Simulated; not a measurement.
# C2H3Si2: results and run times by method

C2H3Si2 has 7 atoms, and is taken here with a charge of −1 and with spin multiplicity 1. A run at the CCSD(T)/def2-TZVPPD level (221 basis functions) needed 78 s, on 2 threads of an Arm Neoverse V1.

Neighbour distances: Si–Si 2.37 Å, Si–C 1.76 to 1.86 Å, Si–H 1.53 Å, C–H 1.08 Å. Single points, computed with an electronic-structure code. Settings: def2-TZVPPD (221 functions). Each run used 2 threads of an Arm Neoverse V1.

| Method | Energy (hartree) | Correlation energy (hartree) | HOMO–LUMO gap (eV) | Wall time | Notes |
| --- | --- | --- | --- | --- | --- |
| PBE-D4 | −656.59035 | – | – | 3.2 s |  |
| r²SCAN-D4 | −656.87884 | – | – | 7.0 s |  |
| B3LYP-D4 | −657.02761 | – | – | 4.6 s |  |
| PBE0-D4 | −656.64268 | – | 3.21 | 4.4 s |  |
| ωB97M-V | −656.90310 | – | – | 15 s |  |
| CCSD(T) | −655.90776 | −0.63346 | – | 78 s | 12 frozen orbitals |

With matching settings and hardware, r²SCAN-D4 took about 2.2 times as long as PBE-D4, ωB97M-V about 4.7 times and CCSD(T) about 24 times.

The CCSD(T) run was launched with `dft run in.yaml --threads 2 --pin off --events-out ev --progress --plain --max-ram 4352MiB`.

Each time is the wall time of a single run on a host shared with other jobs, which makes it rough. The program was a development build of December 2026, and later builds may differ in speed. Unless noted, its times include a search for a lower state from other starts. Results belong to these settings; their convergence is not shown here.
